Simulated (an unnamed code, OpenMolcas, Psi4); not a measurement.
BH2OCl: results and run times by method

BH2OCl (SMILES OBCl) has 5 atoms, and is taken here as neutral and with spin multiplicity 3, which need not be its ground state. A run at the CCSD(T)/def2-SVPD level (86 basis functions) took 59 s in the unnamed code, on 1 thread of an Arm Neoverse V2.

Neighbour distances: B–Cl 1.77 Å, B–O 1.34 Å, O–H 0.96 Å, B–H 1.19 Å. Single points, run with the unnamed code. Settings: unrestricted.

Method    Basis                     Energy (hartree)  Correlation energy (hartree)  Wall time  Hardware                   Notes
PBE       def2-SVPD (86 functions)  −560.81403        –                             15 s       1 thread, Arm Neoverse V2
SVWN5     def2-SVPD (86 functions)  −558.81457        –                             8.7 s      1 thread, Arm Neoverse V2
r²SCAN    def2-SVPD (86 functions)  −561.03361        –                             36 s       1 thread, Arm Neoverse V2
HF        def2-SVPD (86 functions)  −559.83372        –                             11 s       1 thread, Arm Neoverse V2
B3LYP     def2-SVPD (86 functions)  −561.13255        –                             22 s       1 thread, Arm Neoverse V2
PBE0      def2-SVPD (86 functions)  −560.84545        –                             24 s       1 thread, Arm Neoverse V2
ωB97M-V   def2-SVPD (86 functions)  −561.04204        –                             2.4 min    1 thread, Arm Neoverse V2
B2PLYP    def2-SVPD (86 functions)  −560.86748        –                             25 s       1 thread, Arm Neoverse V2  7 frozen orbitals
MP2       def2-SVPD (86 functions)  −560.24662        −0.41290                      9.9 s      1 thread, Arm Neoverse V2  7 frozen orbitals
RPA@PBE   def2-SVPD (86 functions)  −560.50852        −0.72064                      22 s       1 thread, Arm Neoverse V2  7 frozen orbitals
CCSD(T)   def2-SVPD (86 functions)  −560.29706        −0.46334                      59 s       1 thread, Arm Neoverse V2  7 frozen orbitals
CCSDT     STO-3G (21 functions)     −553.87172        −0.07912                      1.7 s      1 thread, Arm Neoverse V1  7 frozen orbitals
CCSDT(Q)  STO-3G (21 functions)     −553.87174        −0.07914                      2.2 s      1 thread, Arm Neoverse V1  7 frozen orbitals
CCSDTQ    STO-3G (21 functions)     −553.87170        −0.07911                      1.9 min    1 thread, Arm Neoverse V1  7 frozen orbitals
full CI   STO-3G (21 functions)     −553.87166        –                             33 s       1 thread, Arm Neoverse V1  7 frozen orbitals

No ratio to PBE/def2-SVPD is drawn for the higher levels, because of different hardware or settings or searches for a lower state. MP2/def2-SVPD gives 89 % of the correlation energy of CCSD(T)/def2-SVPD. The T1 diagnostic reaches 0.060, so coupled cluster is less dependable here than usual.

The geometry is the same as above. Single points, run with Psi4 1.11. Settings: def2-SVPD (86 functions); unrestricted. Each one ran with 1 thread of an Intel Xeon 6975P-C (Granite Rapids).

Method      Energy (hartree)  Correlation energy (hartree)  Dipole (D)  Notes
BLYP        −561.09234        –                             1.85        also forces
r²SCAN      −561.03354        –                             1.67
B3LYP       −561.13229        –                             1.97
DSD-PBEP86  −560.56392        –                             –           7 frozen orbitals; density fitting for correlation
MP3         −560.27585        −0.44828                      –           7 frozen orbitals
CCSD(T)     −560.29767        −0.47010                      –           7 frozen orbitals

The T1 diagnostic reaches 0.054, so coupled cluster is less dependable here than usual.

The geometry is the same as above. Single points, run with OpenMolcas 26.06. Settings: def2-SVPD (86 functions). Each run used 1 thread of an Intel Xeon Platinum 8259CL (Cascade Lake).

Method   Energy (hartree)  Dipole (D)  Notes
PBE      −560.80230        2.77        unrestricted
r²SCAN   −561.02224        2.70        unrestricted
HF       −559.83372        4.44        unrestricted
PBE0     −560.84545        1.87        unrestricted
CCSD(T)  −560.29718        –           7 frozen orbitals; restricted open-shell

The CCSD(T)/def2-SVPD (unnamed code) run was launched with:
    dft run input.yaml --threads 1 --pin off --max-ram 3480MiB --events-out events.jsonl --progress --plain --runs-dir runs

Times are wall-clock times, each measured once on a host shared with other jobs, which makes it rough. The times of the unnamed code are those of a development build of December 2026. Unless noted, its times include a search for a lower state from other starts. The results hold for the settings shown, and need not be converged.
